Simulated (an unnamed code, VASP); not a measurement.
# The cost of calculations on In11Ga5As5P11

The system is a periodic cell of composition In11Ga5As5P11. A run at the HSE06 level (64 atoms, 1×1×1 k mesh) needed 48 s in the unnamed code, on one NVIDIA H100 GPU and 4 threads of an AMD EPYC 7R13 (Zen 3).

Cell: 64 atoms, space group P1, edges of 11.609 Å, angles of 90°, 24.45 Å³ per atom. Single point with forces, populations and analysis of states, run with the unnamed code. Settings: plane waves to 420 eV with PAW; a 1×1×1 k mesh; no spin polarisation. HSE06 took 48 s on one NVIDIA H100 GPU and 4 threads of an AMD EPYC 7R13 (Zen 3). Result: gap 1.28 eV, largest force 0.111 eV/Å.

The cell is the same as above. Single point with forces, stress and fields on a grid, run with VASP 6.6.1. Settings: plane waves to 500 eV with PAW (As, Ga_d, In_d, P); a 1×1×1 shifted k mesh; no spin polarisation; symmetry off. PBEsol result: gap 1.21 eV, pressure 0.0 GPa, largest force 0.021 eV/Å.

The HSE06 run was launched with `dft run in.yaml --threads 4 --pin off --max-ram 42750MiB --runs-dir r --events-out ev --progress --plain --backend cuda --devices 0, --max-vram 37GiB`.

Each time is the wall time of a single run on a host shared with other jobs, which makes it rough. Other jobs may have used the GPU too. The times of the unnamed code are those of a development build of December 2026. Gaps are read on the k mesh, which can miss the band edges. Results belong to these settings; their convergence is not shown here.
